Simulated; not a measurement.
Timings for MnN2H4: PBE, PBE0 and more

MnN2H4 has 7 atoms, and is taken here with a charge of −1 and with spin multiplicity 7, which need not be its ground state. A run at the PBE0-D4/def2-TZVPD level (158 basis functions) took 16 s, on 4 threads of an AMD EPYC 7571. Every run below took under a minute.

Neighbour distances: Mn–N 1.88 Å, N–H 1.01 Å. Single points, run with an electronic-structure code. Settings: def2-TZVPD (158 functions); unrestricted; no search from other starts. Hardware for each run: 4 threads of an AMD EPYC 7571.

Method     Energy (hartree)  Wall time  Notes
PBE-D4     −1262.60701       13 s       started from an earlier run
r²SCAN-D4  −1262.89385       19 s       started from an earlier run
PBE0-D4    −1262.63000       16 s

No ratio to PBE-D4 is drawn for r²SCAN-D4 or PBE0-D4, because of different settings or a start from an earlier run. The highest filled level lies above zero in at least one run, where the extra charge is then held only by the finite basis.

The PBE0-D4 run was launched with:
    dft run in.yaml --threads 4 --pin off --events-out ev --progress --plain --max-ram 3916MiB

Each time is the wall time of a single run on a shared host, where other jobs can slow it. The program was a development build of December 2026, and later builds may differ in speed. The results hold for the settings shown, and need not be converged.
